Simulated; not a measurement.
# CNNa at 3 levels of theory: results, times and hardware

CNNa (SMILES [C-]#[N+][Na]) has 3 atoms, and is taken here as neutral and with spin multiplicity 1. A run at the CCSD(T)/def2-TZVPP level (94 basis functions) needed 6.6 s, on 1 thread of an Intel Xeon at 2.5 GHz (Skylake/Cascade Lake). Every run below took under ten seconds.

Neighbour distances: Na–N 2.10 Å, C–N 1.17 Å. Single points, run with an electronic-structure code. Hardware for each run: 1 thread of an Intel Xeon at 2.5 GHz (Skylake/Cascade Lake).

| Method | Basis | Energy (hartree) | Correlation energy (hartree) | HOMO–LUMO gap (eV) | Dipole (D) | Wall time | Notes |
| --- | --- | --- | --- | --- | --- | --- | --- |
| PBE0 | def2-TZVPD (109 functions) | −254.96395 | – | 4.53 | 10.81 | 3.9 s | also forces |
| CCSD(T) | def2-TZVPP (94 functions) | −254.74624 | −0.52766 | – | – | 6.6 s | 3 frozen orbitals |

No ratio is drawn from the two times, since the runs differ in settings.

Another geometry was used too. Neighbour distances: Na–N 1.99 Å, C–N 1.16 Å. Single point, computed with an electronic-structure code. Settings: def2-SVP (43 functions); no search from other starts. r²SCAN-D4 took 1.7 s on 1 thread of an Intel Xeon at 2.5 GHz (Skylake/Cascade Lake). Result: energy −254.92134 hartree.

The CCSD(T)/def2-TZVPP run was launched with `dft run input.yaml --threads 1 --pin off --max-ram 2610MiB --events-out events.jsonl --progress --plain --runs-dir runs`.

Times are wall-clock times, each measured once on a shared host, where other jobs can slow it. The program was a development build of December 2026, and later builds may differ in speed. Unless noted, its times include a search for a lower state from other starts. The results hold for the settings shown, and need not be converged.
